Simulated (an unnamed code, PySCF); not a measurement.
# C7H7N: results and run times by method

C7H7N (SMILES Nc1ccc2c(c1)C2) has 15 atoms, and is taken here as neutral and with spin multiplicity 1. A TDDFT calculation at the PBE0/def2-SVPD level (216 basis functions) finished in PySCF.

Neighbour distances: C–N 1.39 Å, C–C 1.35 to 1.49 Å, N–H 1.01 Å, C–H 1.08 to 1.09 Å. Single points, run with the unnamed code. Each run used 4 threads of an Arm Neoverse V1.
- r²SCAN-D4 (def2-SVP, 147 functions; no search from other starts): 2.1 s; energy −325.19062 hartree
- HF (STO-3G, 47 functions): 0.22 s; energy −319.49808 hartree

No cost ratio is given, since the runs differ in settings.

Another geometry was used too. Neighbour distances: C–N 1.38 Å, C–C 1.35 to 1.49 Å, N–H 1.01 Å, C–H 1.08 to 1.09 Å. TDDFT calculation with polarisability and fields on a grid, run with PySCF 2.14.0 (with in-house routines). Settings: def2-SVPD (216 functions); density fitting; PBE0 (6 singlets and 2 triplets). Result: lowest singlet excitation 4.53 eV, HOMO–LUMO gap 5.48 eV.

The r²SCAN-D4/def2-SVP run was launched with `dft run input.yaml --threads 4 --pin off --max-ram 7830MiB --events-out events.jsonl --progress --plain --runs-dir runs`.

Times are wall-clock times, each measured once on a host shared with other jobs, which makes it rough. The unnamed code was a development build of December 2026, and later builds may differ in speed. Unless noted, its times include a search for a lower state from other starts. The results hold for the settings shown, and need not be converged.
